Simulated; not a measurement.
# How long does CCSD(T) take for C3H6BBr?

C3H6BBr (SMILES CBC=CBr) has 11 atoms, and is taken here as neutral and with spin multiplicity 1. A run at the CCSD(T)/def2-TZVPP level (256 basis functions) took 4.4 min, on 4 threads of an Arm Neoverse V1. Every run below took under five minutes.

Neighbour distances include: C–Br 1.88 Å, C–C 1.33 Å, B–C 1.55 to 1.56 Å, C–H 1.08 to 1.10 Å. Single points, computed with an electronic-structure code. Each run used 4 threads of an Arm Neoverse V1.

| Method | Basis | Energy (hartree) | Correlation energy (hartree) | HOMO–LUMO gap (eV) | Dipole (D) | Wall time | Notes |
| --- | --- | --- | --- | --- | --- | --- | --- |
| PBE-D4 | def2-TZVPP (256 functions) | −2716.37701 | – | 3.76 | 0.76 | 2.9 s | also forces |
| r²SCAN-D4 | def2-TZVPP (256 functions) | −2716.85892 | – | 4.18 | 0.85 | 6.0 s | also forces |
| B3LYP-D4 | def2-TZVPP (256 functions) | −2717.01853 | – | 5.31 | 0.81 | 6.0 s | also forces |
| PBE0-D4 | def2-TZVPP (256 functions) | −2716.48838 | – | 5.72 | – | 3.7 s |  |
| ωB97X-V | def2-TZVPP (256 functions) | −2716.68683 | – | 10.07 | – | 9.0 s |  |
| B2PLYP | def2-TZVPP (256 functions) | −2716.44305 | – | – | – | 7.0 s | 13 frozen orbitals |
| MP2 | def2-QZVPP (497 functions) | −2715.51155 | −1.22696 | – | – | 37 s | 13 frozen orbitals |
| CCSD(T) | def2-TZVPP (256 functions) | −2715.17996 | −0.95116 | – | – | 4.4 min | 13 frozen orbitals |

At the same numerical settings on the same kind of machine, r²SCAN-D4/def2-TZVPP took about 2.1 times as long as PBE-D4/def2-TZVPP, and B3LYP-D4/def2-TZVPP about 2.1 times. No ratio to PBE-D4/def2-TZVPP is drawn for the other higher levels, since the runs differ in settings.

The CCSD(T)/def2-TZVPP run was launched with `dft run in.yaml --threads 4 --pin off --events-out ev --progress --plain --max-ram 10444MiB`.

Each time is the wall time of a single run on a host shared with other jobs, which makes it rough. The program was a development build of December 2026, and later builds may differ in speed. Unless noted, its times include a search for a lower state from other starts. The results hold for the settings shown, and need not be converged.
